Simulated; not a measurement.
# How long does CCSD(T) take for CH4NS?

CH4NS (SMILES NC[S]) has 7 atoms, and is taken here as neutral and with spin multiplicity 2. A run at the CCSD(T)/def2-TZVPP level (160 basis functions) took 93 s, on 2 threads of an Arm Neoverse V1. Every run below took under five minutes.

Neighbour distances: C–S 1.77 Å, C–N 1.44 Å, N–H 1.01 Å, C–H 1.10 to 1.11 Å. Single points, computed with an electronic-structure code. Settings: def2-TZVPP (160 functions); unrestricted. Each one ran with 2 threads of an Arm Neoverse V1.

| Method | Energy (hartree) | Correlation energy (hartree) | Wall time | Notes |
| --- | --- | --- | --- | --- |
| PBE-D4 | −493.16918 | – | 5.5 s |  |
| r²SCAN-D4 | −493.37426 | – | 11 s |  |
| B3LYP-D4 | −493.48521 | – | 9.0 s |  |
| PBE0-D4 | −493.20944 | – | 9.0 s |  |
| ωB97M-V | −493.38756 | – | 30 s |  |
| CCSD(T) | −492.78838 | −0.59503 | 93 s | 7 frozen orbitals |

No ratio to PBE-D4 is drawn for the higher levels, because of different settings or searches for a lower state.

The CCSD(T) run was launched with `dft run in.yaml --threads 2 --pin off --events-out ev --progress --plain --max-ram 4352MiB`.

Each time is the wall time of a single run on a shared host, where other jobs can slow it. The program was a development build of December 2026, and later builds may differ in speed. Unless noted, its times include a search for a lower state from other starts. The results hold for the settings shown, and need not be converged.
